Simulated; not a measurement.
# The cost of calculations on AlH2OBrClF

AlH2OBrClF has 7 atoms, and is taken here as neutral and with spin multiplicity 1. A geometry optimisation at the B3LYP-D4/def2-SVP level (106 basis functions) needed 47 s, on 2 threads of an Arm Neoverse V1. Every run below took under a minute.

Neighbour distances at the start include: Al–Cl 2.08 Å, Al–F 1.68 Å, Al–O 1.68 Å, Br–H 1.50 Å. No bond of normal length joins AlHOClF and HBr, which come within 2.12 Å. Geometry optimisation, computed with an electronic-structure code. Settings: def2-SVP (106 functions). B3LYP-D4 took 47 s on 2 threads of an Arm Neoverse V1. Result: energy −3452.66520 hartree, dipole 3.36 D.

Neighbour distances at the start include: Al–Cl 2.08 Å, Al–F 1.67 Å, Al–O 1.75 Å, Br–H 1.51 Å. No bond of normal length joins AlHOClF and HBr, which come within 2.20 Å. Geometry optimisation, computed with an electronic-structure code. Settings: def2-SVP (106 functions). PBE-D4 took 51 s on 2 threads of an Arm Neoverse V2. Result: energy −3451.75335 hartree, dipole 4.79 D.

The B3LYP-D4 run was launched with `dft run input.yaml --threads 2 --pin off --max-ram 3072MiB --backend cpu --events-out ev --progress --plain --runs-dir out`.

Each time is the wall time of a single run on a shared host, where other jobs can slow it. The times of the program are those of a development build of December 2026. Unless noted, its times include a search for a lower state from other starts. Results belong to these settings; their convergence is not shown here.
